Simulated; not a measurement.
# Cs3H4 at 11 levels of theory: results, times and hardware

Cs3H4 has 7 atoms, and is taken here as neutral and with spin multiplicity 2. A run at the CCSD(T)/def2-TZVPD level (132 basis functions) finished in 75 s, on 4 threads of an AMD EPYC 7B13 (Zen 3), building on an earlier run.

Neighbour distances: Cs–Cs 4.09 to 4.42 Å, Cs–H 2.82 to 3.36 Å, H–H 0.75 Å. Single points, run with an electronic-structure code. Settings: unrestricted; no search from other starts; core potential; started from an earlier run. Hardware for each run: 4 threads of an AMD EPYC 7B13 (Zen 3).

| Method | Basis | Energy (hartree) | Correlation energy (hartree) | Dipole (D) | Wall time | Notes |
| --- | --- | --- | --- | --- | --- | --- |
| PBE-D4 | def2-TZVP (111 functions) | −62.80940 | – | – | 2.6 s |  |
| revPBE-D4 | def2-TZVP (111 functions) | −62.91080 | – | – | 2.5 s |  |
| B97M-V | def2-TZVP (111 functions) | −62.84775 | – | – | 13 s |  |
| r²SCAN-D4 | def2-TZVP (111 functions) | −62.81901 | – | 5.23 | 6.5 s | also forces |
| HSE06-D4 | def2-TZVP (111 functions) | −62.78385 | – | – | 3.3 s |  |
| LC-ωPBE | def2-TZVP (111 functions) | −62.86421 | – | – | 10 s |  |
| ωB97X-V | def2-TZVP (111 functions) | −62.75034 | – | – | 27 s |  |
| PBE-QIDH | def2-TZVP (111 functions) | −62.58566 | – | – | 5.5 s | no frozen orbitals |
| MP2 | def2-TZVP (111 functions) | −62.18782 | −0.37923 | – | 0.95 s | no frozen orbitals |
| RPA@PBE | def2-TZVP (111 functions) | −62.43672 | −0.65351 | – | 3.7 s | no frozen orbitals |
| CCSD(T) | def2-TZVPD (132 functions) | −62.25460 | −0.44283 | – | 75 s | no frozen orbitals |

No ratio to PBE-D4/def2-TZVP is drawn for the higher levels, because of different settings or a start from an earlier run.

The CCSD(T)/def2-TZVPD run was launched with `dft run in.yaml --threads 4 --pin off --events-out ev --progress --plain --max-ram 3916MiB`.

Times are wall-clock times, each measured once on a host shared with other jobs, which makes it rough. The times of the program are those of a development build of December 2026. Results belong to these settings; their convergence is not shown here.
